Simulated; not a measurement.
The cost of calculations on La7Rh3

The system is a crystal of composition La7Rh3. A run at the r²SCAN level (20 atoms, 4×4×5 k mesh) finished in 4.7 min, on 2 threads of an Arm Neoverse V1.

Starting cell: 20 atoms, space group P6_3mc, edges of 10.316, 10.316 and 6.488 Å, angles of 90°, 90° and 120°, 29.90 Å³ per atom. Relaxation of the atoms, computed with an electronic-structure code. Further output: populations, fields on a grid and field gradients. Settings: plane waves to 420 eV with PAW; a 4×4×5 k mesh; no spin polarisation. PBE took 11 min on 2 threads of an Arm Neoverse V1. Result: no gap.

Cell: 20 atoms, space group P6_3mc, edges of 10.316, 10.316 and 6.488 Å, angles of 90°, 90° and 120°, 29.90 Å³ per atom. Single point with forces, stress, populations and field gradients, run with an electronic-structure code. Settings: plane waves to 500 eV with PAW; a 4×4×5 k mesh; no spin polarisation. r²SCAN took 4.7 min on 2 threads of an Arm Neoverse V1. Result: no gap, pressure −1.0 GPa, largest force 0.155 eV/Å.

The r²SCAN run was launched with:
    dft run input.yaml --threads 2 --pin off --max-ram 5120MiB --backend cpu --events-out ev --progress --plain --runs-dir out

Each time is the wall time of a single run on a host shared with other jobs, which makes it rough. The program was a development build of December 2026, and later builds may differ in speed. The results hold for the settings shown, and need not be converged.
